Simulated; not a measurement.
# Timings for AlSi2H4F: HF and r²SCAN

AlSi2H4F (SMILES [F][Al]([SiH])[SiH3]) has 8 atoms, and is taken here as neutral and with spin multiplicity 1. A run at the r²SCAN-D4/def2-SVP level (88 basis functions) took 4.5 s, on 1 thread of an Intel Xeon at 2.5 GHz (Skylake/Cascade Lake).

Neighbour distances: Al–Si 2.39 to 2.45 Å, Al–F 1.68 Å, Si–H 1.48 to 1.53 Å. Single points, run with an electronic-structure code. Hardware for each run: 1 thread of an Intel Xeon at 2.5 GHz (Skylake/Cascade Lake).
- r²SCAN-D4 (def2-SVP, 88 functions; no search from other starts): 4.5 s; energy −923.18037 hartree, HOMO–LUMO gap 1.33 eV
- HF (STO-3G, 36 functions): 0.58 s; energy −910.53326 hartree

No cost ratio is given, since the runs differ in settings.

The r²SCAN-D4/def2-SVP run was launched with `dft run input.yaml --threads 1 --pin off --max-ram 2610MiB --events-out events.jsonl --progress --plain --runs-dir runs`.

Each time is the wall time of a single run on a host shared with other jobs, which makes it rough. The program was a development build of December 2026, and later builds may differ in speed. Unless noted, its times include a search for a lower state from other starts. The results hold for the settings shown, and need not be converged.
